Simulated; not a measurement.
# Timings for AlSiPH2F: HF and r²SCAN

AlSiPH2F (SMILES [F][AlH][P+]#[SiH]) has 6 atoms, and is taken here with a charge of +1 and with spin multiplicity 1. A run at the r²SCAN-D4/def2-SVP level (78 basis functions) needed 3.9 s, on 1 thread of an AMD EPYC (Zen 3). Every run below took under ten seconds.

Neighbour distances include: Si–P 2.07 Å, Al–P 2.38 Å, Al–F 1.65 Å, Si–H 1.47 Å. Single points, computed with an electronic-structure code. Hardware for each run: 1 thread of an AMD EPYC (Zen 3).
- r²SCAN-D4 (def2-SVP, 78 functions; no search from other starts): 3.9 s; energy −973.58334 hartree, HOMO–LUMO gap 3.22 eV
- HF (STO-3G, 34 functions): 0.47 s; energy −960.51980 hartree

No cost ratio is given, since the runs differ in settings.

The r²SCAN-D4/def2-SVP run was launched with `dft run input.yaml --threads 1 --pin off --max-ram 2610MiB --events-out events.jsonl --progress --plain --runs-dir runs`.

Times are wall-clock times, each measured once on a host shared with other jobs, which makes it rough. The program was a development build of December 2026, and later builds may differ in speed. Unless noted, its times include a search for a lower state from other starts. Results belong to these settings; their convergence is not shown here.
